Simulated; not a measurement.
# Timings for C2H6AlLi: HF and r²SCAN

C2H6AlLi has 10 atoms, and is taken here as neutral and with spin multiplicity 1. A run at the r²SCAN-D4/def2-SVP level (85 basis functions) needed 1.6 s, on 2 threads of an Arm Neoverse V2. Every run below took under ten seconds.

Neighbour distances include: Al–C 1.97 Å, Li–Al 2.75 Å, C–C 1.34 Å, Li–C 2.24 to 2.25 Å. Single points, computed with an electronic-structure code. Hardware for each run: 2 threads of an Arm Neoverse V2.
- r²SCAN-D4 (def2-SVP, 85 functions; no search from other starts): 1.6 s; energy −329.43530 hartree
- HF (STO-3G, 30 functions): 0.10 s; energy −324.58226 hartree

No ratio is drawn from the two times, since the runs differ in settings.

The r²SCAN-D4/def2-SVP run was launched with `dft run input.yaml --threads 2 --pin off --max-ram 4350MiB --events-out events.jsonl --progress --plain --runs-dir runs`.

Each time is the wall time of a single run on a host shared with other jobs, which makes it rough. The program was a development build of December 2026, and later builds may differ in speed. Unless noted, its times include a search for a lower state from other starts. Results belong to these settings; their convergence is not shown here.
